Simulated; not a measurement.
# YZn34O36 at 2 levels of theory: results, times and hardware

The system is a supercell of composition YZn34O36. A run at the r²SCAN level (71 atoms, 2×2×2 shifted k mesh) finished in 5.2 min, on 8 threads of an Intel Xeon Platinum 8259CL (Cascade Lake). Every run below took under ten minutes.

Cell: 71 atoms, edges of 9.840, 9.840 and 10.588 Å, angles of 90°, 90° and 120°, 12.50 Å³ per atom. Single points with forces, run with an electronic-structure code. Settings: spin-polarised; total moment held. Each one ran with 8 threads of an Intel Xeon Platinum 8259CL (Cascade Lake).
- PBE (plane waves to 420 eV with PAW (an earlier set); 1×1×1 mesh; started from an earlier run): 11 s; gap 0.07 eV, largest force 0.017 eV/Å, net moment 1.00 μB
- r²SCAN (plane waves to 500 eV with PAW (an earlier set); 2×2×2 shifted mesh): 5.2 min; gap 0.06 eV, largest force 0.276 eV/Å, net moment 1.00 μB

No cost ratio is given, since the runs differ in settings.

The r²SCAN run was launched with `dft run input.yaml --threads 8 --pin off --max-ram 19783MiB --backend cpu --events-out ev --progress --plain --runs-dir out`.

Times are wall-clock times, each measured once on a shared host, where other jobs can slow it. The program was a development build of December 2026, and later builds may differ in speed. With spin, its times can include a search for a lower state. Gaps lie between the cell's highest filled and lowest empty level on the k mesh. The 1×1×1 mesh is coarse, and a denser one would cost more. Results belong to these settings; their convergence is not shown here.
